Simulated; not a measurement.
# What PBE and RPA@PBE cost for Cr3O3

Cr3O3 has 6 atoms, and is taken here with a charge of −1 and with spin multiplicity 2. A run at the RPA@PBE/def2-TZVPD level (264 basis functions) needed 13 s, on 4 threads of an Intel Xeon 6975P-C (Granite Rapids), building on an earlier run. Every run below took under a minute.

Neighbour distances: Cr–Cr 2.48 to 2.63 Å, Cr–O 1.61 to 1.94 Å. Single points, computed with an electronic-structure code. Settings: def2-TZVPD (264 functions); unrestricted; no search from other starts; started from an earlier run. Each one ran with 4 threads of an Intel Xeon 6975P-C (Granite Rapids).

| Method | Energy (hartree) | Correlation energy (hartree) | Wall time | Notes |
| --- | --- | --- | --- | --- |
| BLYP-D4 | −3359.54306 | – | 6.0 s |  |
| PBE-D4 | −3358.51401 | – | 6.0 s | also forces |
| r²SCAN-D4 | −3359.21226 | – | 11 s |  |
| HSE06-D4 | −3358.42683 | – | 17 s |  |
| PBE0-D4 | −3358.45834 | – | 21 s |  |
| B2PLYP | −3358.61990 | – | 20 s | 18 frozen orbitals |
| MP2 | −3356.50230 | −1.86454 | 20 s | 18 frozen orbitals |
| RPA@PBE | −3357.39269 | −3.20309 | 13 s | 18 frozen orbitals |

No ratio to PBE-D4 is drawn for the higher levels, since the runs differ in settings. The highest filled level lies above zero in at least one run, where the extra charge is then held only by the finite basis. ⟨S²⟩ of the unrestricted determinant reaches 7.00, against 0.75 for a pure spin state.

The RPA@PBE run was launched with `dft run in.yaml --threads 4 --pin off --events-out ev --progress --plain --max-ram 4787MiB`.

Each time is the wall time of a single run on a host shared with other jobs, which makes it rough. The times of the program are those of a development build of December 2026. Results belong to these settings; their convergence is not shown here.
